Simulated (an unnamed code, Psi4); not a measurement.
# What ωB97M-V cost for C2H6Si

C2H6Si has 9 atoms, and is taken here with a charge of −1 and with spin multiplicity 2. A run at the ωB97M-V/def2-mTZVPP level (95 basis functions) needed 3.2 s in the unnamed code, on 2 threads of an AMD EPYC 9R45 (Zen 5).

Neighbour distances: Si–C 1.86 Å, C–C 1.33 Å, Si–H 1.49 Å, C–H 1.09 Å. Single point, computed with the unnamed code. Settings: def2-mTZVPP (95 functions); restricted open-shell. ωB97M-V took 3.2 s on 2 threads of an AMD EPYC 9R45 (Zen 5). Result: energy −369.16933 hartree.

Another geometry was used too. Neighbour distances: Si–C 1.88 Å, C–C 1.35 Å, Si–H 1.50 to 1.51 Å, C–H 1.10 to 1.11 Å. Single point, computed with Psi4 1.11. Settings: def2-SVPD (112 functions); unrestricted; density fitting; PBE. Result: energy −368.81599 hartree.

The highest filled level lies above zero in at least one run, where the extra charge is then held only by the finite basis.

The ωB97M-V/def2-mTZVPP run was launched with `dft run in.yaml --threads 2 --pin off --events-out ev --progress --plain --max-ram 4352MiB`.

Each time is the wall time of a single run on a host shared with other jobs, which makes it rough. The times of the unnamed code are those of a development build of December 2026. Unless noted, its times include a search for a lower state from other starts. The results hold for the settings shown, and need not be converged.
